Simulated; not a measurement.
# Timings for AlSi2H5O: MP2 and CCSD(T)

AlSi2H5O (SMILES [OH+]1[AlH][SiH][SiH2]1) has 9 atoms, and is taken here with a charge of +1 and with spin multiplicity 2. A run at the CCSD(T)/def2-SVP level (93 basis functions) took 12 s, on 2 threads of an Intel Xeon at 2.7 GHz.

Neighbour distances include: Si–Si 2.33 Å, Al–Si 2.37 Å, Si–O 1.83 Å, Al–O 1.88 Å. Single points, computed with an electronic-structure code. Settings: unrestricted. Each run used 2 threads of an Intel Xeon at 2.7 GHz.
- MP2 (def2-TZVPP, 227 functions; 16 frozen orbitals): 12 s; energy −897.93464 hartree, correlation energy −0.51663 hartree
- CCSD(T) (def2-SVP, 93 functions; 16 frozen orbitals): 12 s; energy −897.50541 hartree, correlation energy −0.47125 hartree

No ratio is drawn from the two times, since the runs differ in settings.

The CCSD(T)/def2-SVP run was launched with `dft run input.yaml --threads 2 --pin off --max-ram 4350MiB --events-out events.jsonl --progress --plain --runs-dir runs`.

Each time is the wall time of a single run on a shared host, where other jobs can slow it. The program was a development build of December 2026, and later builds may differ in speed. Unless noted, its times include a search for a lower state from other starts. Results belong to these settings; their convergence is not shown here.
